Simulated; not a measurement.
# What r²SCAN and CCSD(T) cost for C3H3KO

C3H3KO has 8 atoms, and is taken here as neutral and with spin multiplicity 1. A run at the CCSD(T)/def2-SVP level (95 basis functions) took 11 s, on 2 threads of an Intel Xeon at 2.5 GHz (Skylake/Cascade Lake).

Neighbour distances include: K–O 2.52 Å, K–C 2.58 to 2.92 Å, C–O 1.24 Å, C–C 1.24 to 1.47 Å. Single points, run with an electronic-structure code. Each run used 2 threads of an Intel Xeon at 2.5 GHz (Skylake/Cascade Lake).

| Method | Basis | Energy (hartree) | Correlation energy (hartree) | HOMO–LUMO gap (eV) | Dipole (D) | Wall time | Notes |
| --- | --- | --- | --- | --- | --- | --- | --- |
| PBE0 | def2-TZVPD (214 functions) | −790.93629 | – | 3.44 | 8.43 | 14 s | also forces |
| MP2 | def2-TZVPP (199 functions) | −790.29981 | −0.88539 | – | – | 8.7 s | 9 frozen orbitals |
| CCSD(T) | def2-SVP (95 functions) | −789.79819 | −0.68120 | – | – | 11 s | 9 frozen orbitals |

No ratio to PBE0/def2-TZVPD is drawn for MP2/def2-TZVPP or CCSD(T)/def2-SVP, since the runs differ in settings.

Another geometry was used too. Neighbour distances include: K–O 2.14 Å, K–C 2.50 to 3.03 Å, C–O 1.23 Å, C–C 1.23 to 1.47 Å. Single point, run with an electronic-structure code. Settings: def2-SVP (95 functions); no search from other starts. r²SCAN-D4 took 3.3 s on 2 threads of an Intel Xeon at 2.5 GHz (Skylake/Cascade Lake). Result: energy −790.87473 hartree, HOMO–LUMO gap 2.65 eV.

The CCSD(T)/def2-SVP run was launched with `dft run input.yaml --threads 2 --pin off --max-ram 4350MiB --events-out events.jsonl --progress --plain --runs-dir runs`.

Times are wall-clock times, each measured once on a shared host, where other jobs can slow it. The times of the program are those of a development build of December 2026. Unless noted, its times include a search for a lower state from other starts. Results belong to these settings; their convergence is not shown here.
